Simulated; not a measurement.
# Timings for In3H3O6: PBE, PBE0 and more

In3H3O6 has 12 atoms, and is taken here with a charge of +1 and with spin multiplicity 2. A run at the PBE0-D4/def2-SVP level (177 basis functions) took 16 s, on 4 threads of an Arm Neoverse V1. Every run below took under a minute.

Neighbour distances: In–In 3.38 to 3.48 Å, In–O 2.05 to 2.37 Å, O–O 1.48 to 1.55 Å, O–H 0.97 to 1.01 Å. Single points, run with an electronic-structure code. Settings: def2-SVP (177 functions); unrestricted; no search from other starts; core potential. Hardware for each run: 4 threads of an Arm Neoverse V1.

| Method | Energy (hartree) | Wall time | Notes |
| --- | --- | --- | --- |
| PBE-D4 | −1022.49355 | 7.0 s | started from an earlier run |
| revPBE-D4 | −1022.96892 | 6.5 s | started from an earlier run |
| PBE0-D4 | −1022.41988 | 16 s |  |

No ratio to PBE-D4 is drawn for PBE0-D4, since the runs differ in settings.

The PBE0-D4 run was launched with `dft run in.yaml --threads 4 --pin off --events-out ev --progress --plain --max-ram 4787MiB`.

Each time is the wall time of a single run on a host shared with other jobs, which makes it rough. The times of the program are those of a development build of December 2026. Results belong to these settings; their convergence is not shown here.
